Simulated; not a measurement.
# Timings for NbI5: PBEsol and r²SCAN

The system is a crystal of composition NbI5. A relaxation of cell and atoms at the r²SCAN+rVV10 level (6 atoms, 6×6×4 k mesh) finished in 4.3 min, on 2 threads of an Intel Xeon at 2.5 GHz (Skylake/Cascade Lake).

Starting cell: 6 atoms, space group P6/mmm, edges of 5.907, 5.907 and 7.756 Å, angles of 90°, 90° and 120°, 39.06 Å³ per atom. Relaxation of cell and atoms, computed with an electronic-structure code. Further output: fields on a grid. Settings: plane waves to 500 eV with PAW; a 6×6×4 k mesh; no spin polarisation. r²SCAN+rVV10 took 4.3 min on 2 threads of an Intel Xeon at 2.5 GHz (Skylake/Cascade Lake). Result: relaxed volume 40.28 Å³/atom, no gap.

Starting cell: 6 atoms, space group P6/mmm, edges of 7.185, 7.185 and 5.591 Å, angles of 90°, 90° and 120°, 41.67 Å³ per atom. Relaxation of cell and atoms, computed with an electronic-structure code. Further output: fields on a grid. Settings: plane waves to 420 eV with PAW; a 6×6×4 k mesh; no spin polarisation. PBEsol took 6.1 min on 2 threads of an Intel Xeon at 2.5 GHz (Skylake/Cascade Lake). Result: relaxed volume 39.06 Å³/atom, no gap.

The r²SCAN+rVV10 run was launched with `dft run input.yaml --threads 2 --pin off --max-ram 2211MiB --backend cpu --events-out ev --progress --plain --runs-dir out`.

Times are wall-clock times, each measured once on a host shared with other jobs, which makes it rough. The program was a development build of December 2026, and later builds may differ in speed. Results belong to these settings; their convergence is not shown here.
